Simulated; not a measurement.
# C3H11AlSi at 3 levels of theory: results, times and hardware

C3H11AlSi (SMILES C[CH2][Al]([CH3])[SiH3]) has 16 atoms, and is taken here as neutral and with spin multiplicity 1. A run at the CCSD(T)/def2-SVP level (133 basis functions) took 42 s, on 2 threads of an AMD EPYC (Zen 3).

Neighbour distances include: Al–Si 2.47 Å, Al–C 1.97 to 1.98 Å, C–C 1.54 Å, Si–H 1.51 Å. Single points, computed with an electronic-structure code. Hardware for each run: 2 threads of an AMD EPYC (Zen 3).
- MP2 (def2-TZVPP, 331 functions; 13 frozen orbitals): 31 s; energy −651.65857 hartree, correlation energy −0.74392 hartree
- CCSD(T) (def2-SVP, 133 functions; 13 frozen orbitals): 42 s; energy −651.30449 hartree, correlation energy −0.70433 hartree

No cost ratio is given, since the runs differ in settings.

Another geometry was used too. Neighbour distances include: Al–Si 2.43 Å, Al–C 2.00 to 2.02 Å, C–C 1.54 Å, Si–H 1.48 Å. Single point, run with an electronic-structure code. Settings: def2-SVP (133 functions); no search from other starts. r²SCAN-D4 took 6.3 s on 2 threads of an AMD EPYC (Zen 3). Result: energy −652.46422 hartree, HOMO–LUMO gap 4.20 eV.

The CCSD(T)/def2-SVP run was launched with `dft run input.yaml --threads 2 --pin off --max-ram 5220MiB --events-out events.jsonl --progress --plain --runs-dir runs`.

Each time is the wall time of a single run on a host shared with other jobs, which makes it rough. The times of the program are those of a development build of December 2026. Unless noted, its times include a search for a lower state from other starts. The results hold for the settings shown, and need not be converged.
